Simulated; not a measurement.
C4H4BN3 at 2 levels of theory: results, times and hardware

C4H4BN3 (SMILES Bc1nccn1C#N) has 12 atoms, and is taken here as neutral and with spin multiplicity 1. A run at the r²SCAN-D4/def2-SVP level (132 basis functions) finished in 2.6 s, on 2 threads of an Intel Xeon at 2.7 GHz.

Neighbour distances include: C–N 1.14 to 1.40 Å, C–C 1.37 Å, B–C 1.53 Å, C–H 1.07 Å. Single points, run with an electronic-structure code. Each one ran with 2 threads of an Intel Xeon at 2.7 GHz.

Method     Basis                     Energy (hartree)  HOMO–LUMO gap (eV)  Wall time  Notes
r²SCAN-D4  def2-SVP (132 functions)  −343.42311        3.83                2.6 s      no search from other starts
HF         STO-3G (44 functions)     −337.47290        –                   0.51 s

No cost ratio is given, since the runs differ in settings.

The r²SCAN-D4/def2-SVP run was launched with:
    dft run input.yaml --threads 2 --pin off --max-ram 5220MiB --events-out events.jsonl --progress --plain --runs-dir runs

Times are wall-clock times, each measured once on a host shared with other jobs, which makes it rough. The times of the program are those of a development build of December 2026. Unless noted, its times include a search for a lower state from other starts. Results belong to these settings; their convergence is not shown here.
